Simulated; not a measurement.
# Timings for AlGe2H5: HF and r²SCAN

AlGe2H5 has 8 atoms, and is taken here as neutral and with spin multiplicity 1. A run at the r²SCAN-D4/def2-SVP level (107 basis functions) finished in 1.1 s, on 2 threads of an Intel Xeon 6975P-C (Granite Rapids).

Neighbour distances: Ge–Ge 2.73 Å, Al–Ge 2.53 Å, Ge–H 1.83 Å, Al–H 1.54 to 1.79 Å. Single points, run with an electronic-structure code. Each one ran with 2 threads of an Intel Xeon 6975P-C (Granite Rapids).
- r²SCAN-D4 (def2-SVP, 107 functions; no search from other starts): 1.1 s; energy −4398.76966 hartree, HOMO–LUMO gap 2.91 eV
- HF (STO-3G, 50 functions): 0.18 s; energy −4345.26162 hartree

No cost ratio is given, since the runs differ in settings.

The r²SCAN-D4/def2-SVP run was launched with `dft run input.yaml --threads 2 --pin off --max-ram 4350MiB --events-out events.jsonl --progress --plain --runs-dir runs`.

Times are wall-clock times, each measured once on a shared host, where other jobs can slow it. The program was a development build of December 2026, and later builds may differ in speed. Unless noted, its times include a search for a lower state from other starts. Results belong to these settings; their convergence is not shown here.
